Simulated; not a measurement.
# CH3AlGeSi at 2 levels of theory: results, times and hardware

CH3AlGeSi (SMILES [AlH2][C]1=[Ge]=[SiH]1) has 7 atoms, and is taken here as neutral and with spin multiplicity 1. A run at the r²SCAN-D4/def2-SVP level (97 basis functions) finished in 6.0 s, on 1 thread of an Intel Xeon at 2.5 GHz (Skylake/Cascade Lake). Every run below took under ten seconds.

Neighbour distances include: Ge–Si 2.33 Å, Ge–C 1.93 Å, Si–C 1.85 Å, Al–C 1.93 Å. Single points, computed with an electronic-structure code. Each one ran with 1 thread of an Intel Xeon at 2.5 GHz (Skylake/Cascade Lake).
- r²SCAN-D4 (def2-SVP, 97 functions; no search from other starts): 6.0 s; energy −2648.20673 hartree, HOMO–LUMO gap 2.51 eV
- HF (STO-3G, 44 functions): 0.98 s; energy −2615.36534 hartree

No ratio is drawn from the two times, since the runs differ in settings.

The r²SCAN-D4/def2-SVP run was launched with `dft run input.yaml --threads 1 --pin off --max-ram 2610MiB --events-out events.jsonl --progress --plain --runs-dir runs`.

Each time is the wall time of a single run on a shared host, where other jobs can slow it. The program was a development build of December 2026, and later builds may differ in speed. Unless noted, its times include a search for a lower state from other starts. Results belong to these settings; their convergence is not shown here.
